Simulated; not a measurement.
# K8NaMg7F24 at 2 levels of theory: results, times and hardware

The system is a supercell of composition K8NaMg7F24. A relaxation of the atoms at the HSE06 level (40 atoms, 1×1×1 shifted k mesh) took 14 s, on one NVIDIA GB200 GPU and 8 threads of an Arm Neoverse V2. Every run below took under a minute.

Starting cell: 40 atoms, edges of 7.983 Å, angles of 90°, 12.72 Å³ per atom. Relaxation of the atoms, computed with an electronic-structure code. Further output: populations and analysis of states. Settings: plane waves to 420 eV with PAW; a 1×1×1 shifted k mesh; spin-polarised; symmetry off. HSE06 took 14 s on one NVIDIA GB200 GPU and 8 threads of an Arm Neoverse V2. Result: gap 0.51 eV, net moment 1.00 μB.

At one k point in this cell, the results of HSE06 may be off.

Starting cell: 40 atoms, edges of 7.983 Å, angles of 90°, 12.72 Å³ per atom. Its atoms' positions may differ from those above. Relaxation of the atoms, run with an electronic-structure code. Further output: populations. Settings: plane waves to 420 eV with PAW; a 1×1×1 shifted k mesh; spin-polarised; symmetry off. PBEsol took 4.4 s on one NVIDIA GB200 GPU and 8 threads of an Arm Neoverse V2. Result: gap 0.03 eV, net moment 1.00 μB.

The HSE06 run was launched with `dft run in.yaml --threads 8 --pin off --max-ram 118750MiB --runs-dir r --events-out ev --progress --plain --backend cuda --devices 0, --max-vram 170GiB`.

Each time is the wall time of a single run on a host shared with other jobs, which makes it rough. Other jobs may have used the GPU too. The times of the program are those of a development build of December 2026. With spin, its times can include a search for a lower state. Gaps lie between the cell's highest filled and lowest empty level on the k mesh. The 1×1×1 mesh is coarse, and a denser one would cost more. Results belong to these settings; their convergence is not shown here.
